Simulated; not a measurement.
# What PBE and CCSD(T) cost for C2H6AlO

C2H6AlO (SMILES [CH2][Al]([CH3])[OH]) has 10 atoms, and is taken here as neutral and with spin multiplicity 2. A run at the CCSD(T)/def2-SVP level (90 basis functions) took 67 s, on 1 thread of an Arm Neoverse V2. Every run below took under five minutes.

Neighbour distances: Al–O 1.70 Å, Al–C 1.93 to 1.94 Å, O–H 0.96 Å, C–H 1.09 Å. Single points, run with an electronic-structure code. Settings: unrestricted. Hardware for each run: 1 thread of an Arm Neoverse V2.

| Method | Basis | Energy (hartree) | Correlation energy (hartree) | Wall time | Notes |
| --- | --- | --- | --- | --- | --- |
| PBE | def2-SVP (90 functions) | −396.94697 | – | 9.0 s |  |
| SVWN5 | def2-SVP (90 functions) | −394.92102 | – | 4.8 s |  |
| r²SCAN | def2-SVP (90 functions) | −397.17439 | – | 22 s |  |
| HF | def2-SVP (90 functions) | −395.84436 | – | 3.6 s |  |
| B3LYP | 6-31G* (76 functions) | −397.48162 | – | 11 s |  |
| PBE0 | def2-SVP (90 functions) | −396.99227 | – | 12 s |  |
| MP2 | def2-SVP (90 functions) | −396.35365 | −0.50929 | 3.6 s | 8 frozen orbitals |
| CCSD(T) | def2-SVP (90 functions) | −396.41105 | −0.56669 | 67 s | 8 frozen orbitals |

No ratio to PBE/def2-SVP is drawn for the higher levels, because of different settings or searches for a lower state. MP2/def2-SVP gives 90 % of the correlation energy of CCSD(T)/def2-SVP.

The CCSD(T)/def2-SVP run was launched with `dft run job.yaml --threads 1 --pin off --max-ram 2610MiB --events-out events.jsonl --progress --plain --runs-dir runs`.

Each time is the wall time of a single run on a shared host, where other jobs can slow it. The program was a development build of December 2026, and later builds may differ in speed. Unless noted, its times include a search for a lower state from other starts. Results belong to these settings; their convergence is not shown here.
